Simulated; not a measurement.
What HF and r²SCAN cost for SiN3H3

SiN3H3 (SMILES N#N.[NH2+]=[SiH-]) has 7 atoms, and is taken here as neutral and with spin multiplicity 1. A run at the r²SCAN-D4/def2-SVP level (75 basis functions) finished in 0.96 s, on 2 threads of an Arm Neoverse V2. Every run below took under ten seconds.

Neighbour distances: Si–N 1.70 Å, N–N 1.11 Å, Si–H 1.50 Å, N–H 1.01 to 1.02 Å. No bond of normal length joins N2 and SiNH3, which come within 1.99 Å. Single points, computed with an electronic-structure code. Each run used 2 threads of an Arm Neoverse V2.

Method     Basis                    Energy (hartree)  Wall time  Notes
r²SCAN-D4  def2-SVP (75 functions)  −455.20000        0.96 s     no search from other starts
HF         STO-3G (27 functions)    −448.52792        0.08 s

No ratio is drawn from the two times, since the runs differ in settings.

The r²SCAN-D4/def2-SVP run was launched with:
    dft run input.yaml --threads 2 --pin off --max-ram 4350MiB --events-out events.jsonl --progress --plain --runs-dir runs

Times are wall-clock times, each measured once on a shared host, where other jobs can slow it. The times of the program are those of a development build of December 2026. Unless noted, its times include a search for a lower state from other starts. Results belong to these settings; their convergence is not shown here.
